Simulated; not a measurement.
# TiP47: results and run times by method

The system is a slab of composition TiP47. A run at the HSE06 level (48 atoms, 1×1×1 k mesh) needed 12 min, on 7 threads of an Arm Neoverse V2.

Starting cell: 48 atoms, edges of 13.141, 13.298 and 18.000 Å, angles of 90°. Relaxation of the atoms, computed with an electronic-structure code. Further output: populations. Settings: plane waves to 420 eV with PAW; a 1×1×1 k mesh; spin-polarised. PBEsol took 3.8 min on 7 threads of an Arm Neoverse V2. Result: gap 0.40 eV, net moment 1.00 μB.

Cell: 48 atoms, edges of 13.141, 13.298 and 18.000 Å, angles of 90°. Its atoms' positions may differ from those above. Single point with forces, populations and analysis of states, computed with an electronic-structure code. Settings: plane waves to 420 eV with PAW; a 1×1×1 k mesh; spin-polarised. HSE06 took 12 min on 7 threads of an Arm Neoverse V2. Result: largest force 0.617 eV/Å.

At one k point in this cell, the results of HSE06 may be off. The forces show that the atoms are well away from equilibrium.

Times are wall-clock times, each measured once on a host shared with other jobs, which makes it rough. The times of the program are those of a development build of December 2026. With spin, its times can include a search for a lower state. Gaps lie between the cell's highest filled and lowest empty level on the k mesh. Results belong to these settings; their convergence is not shown here.
